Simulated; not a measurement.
# How long does r²SCAN take for Cu2Ga3?

The system is a crystal of composition Cu2Ga3. A run at the r²SCAN level (10 atoms, 12×12×4 k mesh) took 72 s, on 1 thread of an Intel Xeon Platinum 8375C (Ice Lake). Every run below took under five minutes.

Cell: 10 atoms, space group P6_3/mmc, edges of 3.953, 3.953 and 12.105 Å, angles of 90°, 90° and 120°, 16.38 Å³ per atom. Single points with forces and stress, run with an electronic-structure code. Settings: no spin polarisation. Each run used 1 thread of an Intel Xeon Platinum 8375C (Ice Lake).
- PBE (plane waves to 420 eV with PAW; 6×6×2 mesh): 11 s; no gap, pressure −0.1 GPa, largest force 0.069 eV/Å
- r²SCAN (plane waves to 500 eV with PAW; 12×12×4 mesh): 72 s; no gap, pressure −4.1 GPa, largest force 0.071 eV/Å

No cost ratio is given, since the runs differ in settings.

The r²SCAN run was launched with `dft run input.yaml --threads 1 --pin off --max-ram 2560MiB --backend cpu --events-out ev --progress --plain --runs-dir out`.

Each time is the wall time of a single run on a host shared with other jobs, which makes it rough. The times of the program are those of a development build of December 2026. Results belong to these settings; their convergence is not shown here.
